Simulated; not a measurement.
# BSnSiH2O at 2 levels of theory: results, times and hardware

BSnSiH2O (SMILES BO[Si]#[Sn]) has 6 atoms, and is taken here as neutral and with spin multiplicity 2. A run at the r²SCAN-D4/def2-SVP level (82 basis functions) needed 6.9 s, on 1 thread of an Arm Neoverse V2. Every run below took under ten seconds.

Neighbour distances: Sn–Si 2.33 Å, Si–O 1.60 Å, B–O 1.32 Å, B–H 1.18 Å. Single points, computed with an electronic-structure code. Settings: unrestricted. Each one ran with 1 thread of an Arm Neoverse V2.

| Method | Basis | Energy (hartree) | Wall time | Notes |
| --- | --- | --- | --- | --- |
| r²SCAN-D4 | def2-SVP (82 functions) | −604.88915 | 6.9 s | no search from other starts; core potential |
| HF | STO-3G (48 functions) | −6348.20545 | 8.4 s |  |

No ratio is drawn from the two times, since the runs differ in settings. ⟨S²⟩ of the unrestricted determinant reaches 1.39, against 0.75 for a pure spin state.

The r²SCAN-D4/def2-SVP run was launched with `dft run input.yaml --threads 1 --pin off --max-ram 2610MiB --events-out events.jsonl --progress --plain --runs-dir runs`.

Times are wall-clock times, each measured once on a shared host, where other jobs can slow it. The times of the program are those of a development build of December 2026. Unless noted, its times include a search for a lower state from other starts. The results hold for the settings shown, and need not be converged.
